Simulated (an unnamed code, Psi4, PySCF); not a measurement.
# The cost of calculations on InH2OCl

InH2OCl (SMILES [OH][InH][Cl]) has 5 atoms, and is taken here as neutral and with spin multiplicity 1.

Neighbour distances: In–Cl 2.33 Å, In–O 1.97 Å, In–H 1.69 Å, O–H 0.96 Å. Single points, run with PySCF 2.14.0.

| Method | Basis | Energy (hartree) | Correlation energy (hartree) | HOMO–LUMO gap (eV) | Dipole (D) | Wall time | Hardware | Notes |
| --- | --- | --- | --- | --- | --- | --- | --- | --- |
| BLYP | def2-TZVP (130 functions) | −726.81115 | – | 4.77 | 1.24 | 2.1 min | 1 thread, Intel Xeon at 2.5 GHz (Skylake/Cascade Lake) | core potential; also forces |
| TPSS | def2-TZVP (130 functions) | −726.82251 | – | 5.13 | 1.28 | 3.3 min | 1 thread, Intel Xeon at 2.5 GHz (Skylake/Cascade Lake) | core potential; also forces |
| HF | def2-SVP (68 functions) | −724.58150 | – | 13.00 | 1.45 | 12 s | 1 thread, Intel Xeon at 2.5 GHz (Skylake/Cascade Lake) | core potential; also forces |
| B3LYP | 3-21G (57 functions) | −6251.30068 | – | 6.27 | 1.75 | 27 s | 1 thread, Intel Xeon at 2.5 GHz (Skylake/Cascade Lake) | also forces |
| PBE0 | def2-SVP (68 functions) | −726.36846 | – | 7.08 | 1.23 | 62 s | 1 thread, Intel Xeon at 2.5 GHz (Skylake/Cascade Lake) | core potential; also forces |
| B2PLYP | 3-21G (57 functions) | −6250.35500 | – | – | – | 35 s | 1 thread, Intel Xeon at 2.5 GHz (Skylake/Cascade Lake) | 24 frozen orbitals |
| MP2 | def2-TZVP (130 functions) | −725.55572 | −0.70786 | – | – | 6.6 s | 1 thread, Arm Neoverse V1 | 10 frozen orbitals; core potential |
| CCSD(T) | def2-SVPD (98 functions) | −725.08261 | −0.48120 | – | – | 54 s | 1 thread, Arm Neoverse V2 | 10 frozen orbitals; core potential |

No ratio to BLYP/def2-TZVP is drawn for the higher levels, because of different hardware or settings or possibly different loads on the hosts. A busy host probably lengthened the runs of PBE0/def2-SVP and B2PLYP/3-21G.

The geometry is the same as above. Single points, computed with Psi4 1.11. Settings: core potential.

| Method | Basis | Energy (hartree) | Correlation energy (hartree) | HOMO–LUMO gap (eV) | Dipole (D) | Hardware | Notes |
| --- | --- | --- | --- | --- | --- | --- | --- |
| B97-3c | def2-mTZVP (88 functions) | −727.08854 | – | – | 1.48 | 1 thread, Intel Xeon Platinum 8581C (Emerald Rapids) | unrestricted; also forces |
| TPSS | def2-TZVP (130 functions) | −726.82252 | – | 5.13 | 1.28 | 1 thread, Intel Xeon 6975P-C (Granite Rapids) | also forces |
| HF | def2-SVPD (98 functions) | −724.60141 | – | 13.00 | 1.66 | 1 thread, Intel Xeon Platinum 8259CL (Cascade Lake) | also forces |
| PBE0 | def2-SVP (68 functions) | −726.36846 | – | 7.08 | 1.23 | 1 thread, Intel Xeon 6975P-C (Granite Rapids) | also forces |
| MP2 | def2-SVPD (98 functions) | −725.04567 | −0.44425 | – | – | 1 thread, Intel Xeon Platinum 8259CL (Cascade Lake) | 10 frozen orbitals |

No ratio to B97-3c/def2-mTZVP is drawn for TPSS/def2-TZVP, PBE0/def2-SVP or MP2/def2-SVPD, since the runs differ in hardware and settings.

Neighbour distances: In–Cl 2.33 Å, In–O 1.97 Å, In–H 1.69 Å, O–H 0.96 Å. Single points, computed with the unnamed code. Settings: def2-TZVPP (151 functions); core potential. Each run used 2 threads of an Arm Neoverse V2.

| Method | Energy (hartree) | Correlation energy (hartree) | Notes |
| --- | --- | --- | --- |
| PBE-D4 | −726.60776 | – |  |
| r²SCAN-D4 | −726.87775 | – |  |
| ωB97M-V | −726.77243 | – |  |
| CCSD(T) | −725.60896 | −0.75927 | 10 frozen orbitals |

The CCSD(T)/def2-TZVPP run was launched with `dft run in.yaml --threads 2 --pin off --events-out ev --progress --plain --max-ram 4352MiB`.

Each time is the wall time of a single run on a host shared with other jobs, which makes it rough. The results hold for the settings shown, and need not be converged.
